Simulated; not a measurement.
# Timings for CdSi2NH6Cl: HF and r²SCAN

CdSi2NH6Cl has 11 atoms, and is taken here as neutral and with spin multiplicity 3, which need not be its ground state. A run at the r²SCAN-D4/def2-SVP level (129 basis functions) finished in 6.0 s, on 2 threads of an Arm Neoverse V2. Every run below took under ten seconds.

Neighbour distances include: Cd–Cl 2.58 Å, Cd–Si 2.58 Å, Si–Si 2.35 Å, Si–H 1.46 to 1.48 Å. No bond of normal length joins CdSi2H3Cl and NH3, which come within 2.47 Å. Single points, run with an electronic-structure code. Settings: unrestricted. Each run used 2 threads of an Arm Neoverse V2.

| Method | Basis | Energy (hartree) | Wall time | Notes |
| --- | --- | --- | --- | --- |
| r²SCAN-D4 | def2-SVP (129 functions) | −1264.81312 | 6.0 s | no search from other starts; core potential |
| HF | STO-3G (65 functions) | −6494.57389 | 4.8 s |  |

No ratio is drawn from the two times, since the runs differ in settings.

The r²SCAN-D4/def2-SVP run was launched with `dft run input.yaml --threads 2 --pin off --max-ram 6090MiB --events-out events.jsonl --progress --plain --runs-dir runs`.

Times are wall-clock times, each measured once on a shared host, where other jobs can slow it. The program was a development build of December 2026, and later builds may differ in speed. Unless noted, its times include a search for a lower state from other starts. The results hold for the settings shown, and need not be converged.
